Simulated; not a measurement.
# The cost of calculations on Hf7S

The system is a crystal of composition Hf7S. A run at the r²SCAN level (8 atoms, 12×12×2 k mesh) took 54 s, on 1 thread of an Intel Xeon 6975P-C (Granite Rapids).

Cell: 8 atoms, space group P-3m1, edges of 3.264, 3.264 and 18.723 Å, angles of 90°, 90° and 120°, 21.59 Å³ per atom. Single points with forces and stress, computed with an electronic-structure code. Settings: no spin polarisation. Each run used 1 thread of an Intel Xeon 6975P-C (Granite Rapids).
- PBE (plane waves to 420 eV with PAW; 6×6×2 mesh): 12 s; no gap, pressure 0.0 GPa, largest force 0.065 eV/Å
- r²SCAN (plane waves to 500 eV with PAW; 12×12×2 mesh): 54 s; no gap, pressure −0.8 GPa, largest force 0.102 eV/Å

No cost ratio is given, since the runs differ in settings.

The r²SCAN run was launched with `dft run input.yaml --threads 1 --pin off --max-ram 2560MiB --backend cpu --events-out ev --progress --plain --runs-dir out`.

Times are wall-clock times, each measured once on a host shared with other jobs, which makes it rough. The program was a development build of December 2026, and later builds may differ in speed. Results belong to these settings; their convergence is not shown here.
